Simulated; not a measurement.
# How long does PBE0 take for C2H6Se2?

C2H6Se2 has 10 atoms, and is taken here with a charge of −1 and with spin multiplicity 2. A run at the PBE0-D4/def2-TZVPD level (242 basis functions) took 5.0 s, on 4 threads of an AMD EPYC 9R45 (Zen 5), building on an earlier run. Every run below took under ten seconds.

Neighbour distances: Se–Se 2.32 Å, C–Se 1.96 Å, C–H 1.10 Å. Single points, computed with an electronic-structure code. Settings: def2-TZVPD (242 functions); unrestricted; no search from other starts; started from an earlier run. Hardware for each run: 4 threads of an AMD EPYC 9R45 (Zen 5).
- PBE-D4: 1.9 s; energy −4882.14676 hartree
- r²SCAN-D4: 4.0 s; energy −4882.89637 hartree
- PBE0-D4: 5.0 s; energy −4882.30687 hartree

No ratio to PBE-D4 is drawn for r²SCAN-D4 or PBE0-D4, because of a start from an earlier run. The highest filled level lies above zero in at least one run, where the extra charge is then held only by the finite basis.

Another geometry was used too. Neighbour distances: Se–Se 2.40 Å, C–Se 1.92 to 2.15 Å, C–H 0.62 to 1.33 Å. The geometry need not be a minimum. Single point, computed with an electronic-structure code. Settings: STO-3G (52 functions); unrestricted. CCSD(T) (20 frozen orbitals) took 1.4 s on 4 threads of an Intel Xeon Platinum 8488C (Sapphire Rapids). Result: energy −4824.83861 hartree, correlation energy −0.21230 hartree.

The PBE0-D4/def2-TZVPD run was launched with `dft run in.yaml --threads 4 --pin off --events-out ev --progress --plain --max-ram 3916MiB`.

Times are wall-clock times, each measured once on a host shared with other jobs, which makes it rough. The program was a development build of December 2026, and later builds may differ in speed. Unless noted, its times include a search for a lower state from other starts. Results belong to these settings; their convergence is not shown here.
